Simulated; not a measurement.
# The cost of calculations on CH7N2Y

CH7N2Y has 11 atoms, and is taken here as neutral and with spin multiplicity 3, which need not be its ground state. A run at the CCSD(T)/def2-SVP level (108 basis functions) took 49 s, on 2 threads of an Intel Xeon Platinum 8259CL (Cascade Lake). Every run below took under a minute.

Neighbour distances: Y–N 2.12 to 2.47 Å, Y–C 2.33 Å, N–H 1.02 Å, C–H 1.11 Å. Single points, run with an electronic-structure code. Settings: unrestricted; core potential. Hardware for each run: 2 threads of an Intel Xeon Platinum 8259CL (Cascade Lake).
- MP2 (def2-TZVPP, 247 functions; 3 frozen orbitals): 12 s; energy −189.63642 hartree, correlation energy −0.84455 hartree
- CCSD(T) (def2-SVP, 108 functions; 3 frozen orbitals): 49 s; energy −189.31435 hartree, correlation energy −0.71455 hartree

No ratio is drawn from the two times, since the runs differ in settings.

Another geometry was used too. Neighbour distances: Y–N 2.17 to 2.88 Å, Y–C 2.24 Å, N–H 1.02 Å, C–H 1.09 Å. Single point, run with an electronic-structure code. Settings: def2-SVP (108 functions); unrestricted; no search from other starts; core potential. r²SCAN-D4 took 4.2 s on 2 threads of an Intel Xeon Platinum 8259CL (Cascade Lake). Result: energy −189.87715 hartree.

The CCSD(T)/def2-SVP run was launched with `dft run input.yaml --threads 2 --pin off --max-ram 5220MiB --events-out events.jsonl --progress --plain --runs-dir runs`.

Each time is the wall time of a single run on a shared host, where other jobs can slow it. The times of the program are those of a development build of December 2026. Unless noted, its times include a search for a lower state from other starts. The results hold for the settings shown, and need not be converged.
